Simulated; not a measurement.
# What LDA and B2PLYP cost for C3Pd

C3Pd (SMILES [C]=C=[C]=[Pd]) has 4 atoms, and is taken here as neutral and with spin multiplicity 1. A geometry optimisation at the B2PLYP/def2-TZVPP level (149 basis functions) finished in 58 s, on 4 threads of an Intel Xeon at 2.5 GHz (Skylake/Cascade Lake).

Neighbour distances at the start: Pd–C 1.80 Å, C–C 1.30 to 1.31 Å. Geometry optimisations, computed with an electronic-structure code. Settings: core potential.

| Method | Basis | Energy (hartree) | Dipole (D) | Wall time | Hardware | Notes |
| --- | --- | --- | --- | --- | --- | --- |
| LDA | def2-SVP (73 functions) | −240.64047 | 4.94 | 3.5 s | 2 threads, Arm Neoverse V2 |  |
| r²SCAN-D4 | def2-TZVPP (149 functions) | −242.05005 | 5.45 | 7.8 s | 4 threads, Intel Xeon Platinum 8488C (Sapphire Rapids) |  |
| HF | def2-SVP (73 functions) | −240.29701 | 3.49 | 3.7 s | 2 threads, Arm Neoverse V2 |  |
| B3LYP-D4 | def2-TZVPP (149 functions) | −242.12317 | 5.03 | 6.5 s | 4 threads, Intel Xeon Platinum 8488C (Sapphire Rapids) |  |
| PBE0-D4 | def2-TZVPP (149 functions) | −241.90921 | 5.21 | 8.6 s | 4 threads, Arm Neoverse V2 |  |
| B2PLYP | def2-TZVPP (149 functions) | −241.89234 | – | 58 s | 4 threads, Intel Xeon at 2.5 GHz (Skylake/Cascade Lake) | 3 frozen orbitals |

No ratio to LDA/def2-SVP is drawn for the higher levels, since the runs differ in hardware and settings.

The B2PLYP/def2-TZVPP run was launched with `dft run input.yaml --threads 4 --pin off --max-ram 10240MiB --backend cpu --events-out ev --progress --plain --runs-dir out`.

Times are wall-clock times, each measured once on a host shared with other jobs, which makes it rough. The program was a development build of December 2026, and later builds may differ in speed. Unless noted, its times include a search for a lower state from other starts. The results hold for the settings shown, and need not be converged.
